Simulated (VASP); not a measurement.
# B2Si: results and run times by method

The system is a crystal of composition B2Si. A run at the r²SCAN level (15 atoms, 6×6×6 k mesh) needed 6.3 min in VASP, with 2 MPI ranks on an Intel Xeon Platinum 8375C (Ice Lake). Every run below took under ten minutes.

Cell: 15 atoms, space group R3m, edges of 5.847 Å, angles of 66.2°, 10.69 Å³ per atom. Single points with forces and stress, run with VASP 6.6.1. Settings: plane waves to 520 eV with PAW (B, Si); a 6×6×6 k mesh; no spin polarisation.
- PBE (also bands on a path): 5.5 min with 1 MPI rank on an Intel Xeon Platinum 8488C (Sapphire Rapids); no gap, pressure 0.0 GPa, largest force 0.005 eV/Å
- r²SCAN: 6.3 min with 2 MPI ranks on an Intel Xeon Platinum 8375C (Ice Lake); no gap, pressure −1.0 GPa, largest force 0.249 eV/Å

No ratio is drawn from the two times, since the runs differ in hardware and settings.

The r²SCAN run was launched with `mpirun -np 2 vasp_std > vasp.out`.

Each time is the wall time of a single run on a host shared with other jobs, which makes it rough. The results hold for the settings shown, and need not be converged.
